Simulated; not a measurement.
Timings for Si16H4: PBE and r²SCAN

The system is a slab of composition Si16H4. A relaxation of the atoms at the r²SCAN level (20 atoms, 4×8×1 k mesh) took 1.7 min, on 4 threads of an Intel Xeon 6975P-C (Granite Rapids).

Starting cell: 20 atoms, edges of 7.699, 3.849 and 26.298 Å, angles of 90°. Relaxation of the atoms, computed with an electronic-structure code. Further output: fields on a grid. Settings: plane waves to 500 eV with PAW (an earlier set); a 4×8×1 k mesh; no spin polarisation. r²SCAN took 1.7 min on 4 threads of an Intel Xeon 6975P-C (Granite Rapids). Result: gap 1.34 eV.

Another structure of this composition, at the start: 20 atoms, edges of 7.735, 3.868 and 26.343 Å, angles of 90°. Relaxation of the atoms, computed with an electronic-structure code. Further output: fields on a grid. Settings: plane waves to 600 eV with PAW (an earlier set); a 4×8×1 k mesh; no spin polarisation. PBE took 84 s on 4 threads of an Intel Xeon 6975P-C (Granite Rapids). Result: gap 1.14 eV.

The r²SCAN run was launched with:
    dft run input.yaml --threads 4 --pin off --max-ram 10240MiB --backend cpu --events-out ev --progress --plain --runs-dir out

Each time is the wall time of a single run on a host shared with other jobs, which makes it rough. The program was a development build of December 2026, and later builds may differ in speed. Gaps lie between the cell's highest filled and lowest empty level on the k mesh. The results hold for the settings shown, and need not be converged.
